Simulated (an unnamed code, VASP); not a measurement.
# CaPdF4: LDA and r²SCAN

The system is a crystal of composition CaPdF4. A relaxation of cell and atoms at the r²SCAN+rVV10 level (12 atoms, 6×6×6 k mesh) finished in 58 s in the unnamed code, on 4 threads of an Arm Neoverse V1.

Starting cell: 12 atoms, space group I4/mcm, edges of 6.521 Å, angles of 129.8°, 129.8° and 73.8°, 13.31 Å³ per atom. Relaxation of cell and atoms, computed with the unnamed code. Settings: plane waves to 500 eV with PAW; a 6×6×6 k mesh; no spin polarisation. r²SCAN+rVV10 took 58 s on 4 threads of an Arm Neoverse V1. Result: relaxed volume 13.21 Å³/atom, gap 1.48 eV.

Another cell: 12 atoms, space group I4/mcm, edges of 6.416 Å, angles of 130°, 130° and 73.4°, 12.61 Å³ per atom. Single point with forces, stress and fields on a grid, computed with VASP 6.6.1. Settings: plane waves to 520 eV with PAW (Ca_sv, F, Pd); a 7×7×7 k mesh; no spin polarisation; LDA. Result: gap 1.06 eV, pressure 0.4 GPa, largest force 0.021 eV/Å.

The r²SCAN+rVV10 run was launched with `dft run input.yaml --threads 4 --pin off --max-ram 4608MiB --backend cpu --events-out ev --progress --plain --runs-dir out`.

Each time is the wall time of a single run on a shared host, where other jobs can slow it. The times of the unnamed code are those of a development build of December 2026. Gaps are read on the k mesh, which can miss the band edges. Results belong to these settings; their convergence is not shown here.
